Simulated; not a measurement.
# The cost of calculations on C3H9ClZr

C3H9ClZr (SMILES [CH3][Zr]([CH3])([CH3])[Cl]) has 14 atoms, and is taken here as neutral and with spin multiplicity 1. A run at the CCSD(T)/def2-SVP level (136 basis functions) finished in 27 s, on 4 threads of an Arm Neoverse V2. Every run below took under a minute.

Neighbour distances: Zr–Cl 2.36 Å, Zr–C 2.20 Å, C–H 1.10 Å. Single points, computed with an electronic-structure code. Settings: core potential. Hardware for each run: 4 threads of an Arm Neoverse V2.

| Method | Basis | Energy (hartree) | Correlation energy (hartree) | HOMO–LUMO gap (eV) | Dipole (D) | Wall time | Notes |
| --- | --- | --- | --- | --- | --- | --- | --- |
| BLYP-D4 | def2-TZVPP (317 functions) | −627.04417 | – | 4.18 | – | 4.6 s |  |
| revPBE-D4 | def2-TZVPP (317 functions) | −627.07739 | – | 4.24 | – | 4.0 s |  |
| B97M-V | def2-TZVPP (317 functions) | −627.03181 | – | 4.85 | – | 19 s |  |
| r²SCAN-D4 | def2-TZVPP (317 functions) | −627.05246 | – | 4.73 | 1.85 | 10 s | also forces |
| BHLYP-D4 | def2-TZVPP (317 functions) | −626.97000 | – | 8.81 | – | 7.0 s |  |
| HSE06-D4 | def2-TZVPP (317 functions) | −626.80375 | – | 5.70 | – | 6.5 s |  |
| PBE0-D4 | def2-TZVPP (317 functions) | −626.82109 | – | 6.48 | – | 6.0 s |  |
| B2PLYP | def2-TZVPP (317 functions) | −626.79284 | – | – | – | 12 s | 8 frozen orbitals |
| MP2 | def2-TZVPP (317 functions) | −626.09969 | −1.08650 | – | – | 7.5 s | 8 frozen orbitals |
| RPA@PBE | def2-TZVPP (317 functions) | −626.73266 | −1.78665 | – | – | 13 s | 8 frozen orbitals |
| CCSD(T) | def2-SVP (136 functions) | −625.62263 | −0.91246 | – | – | 27 s | 8 frozen orbitals |

At the same numerical settings on the same kind of machine, B2PLYP/def2-TZVPP took about 2.6 times as long as BLYP-D4/def2-TZVPP, MP2/def2-TZVPP about 1.6 times and RPA@PBE/def2-TZVPP about 2.7 times. No ratio to BLYP-D4/def2-TZVPP is drawn for r²SCAN-D4/def2-TZVPP or CCSD(T)/def2-SVP, since the runs differ in settings.

The CCSD(T)/def2-SVP run was launched with `dft run in.yaml --threads 4 --pin off --events-out ev --progress --plain --max-ram 11315MiB`.

Each time is the wall time of a single run on a host shared with other jobs, which makes it rough. The program was a development build of December 2026, and later builds may differ in speed. Unless noted, its times include a search for a lower state from other starts. Results belong to these settings; their convergence is not shown here.
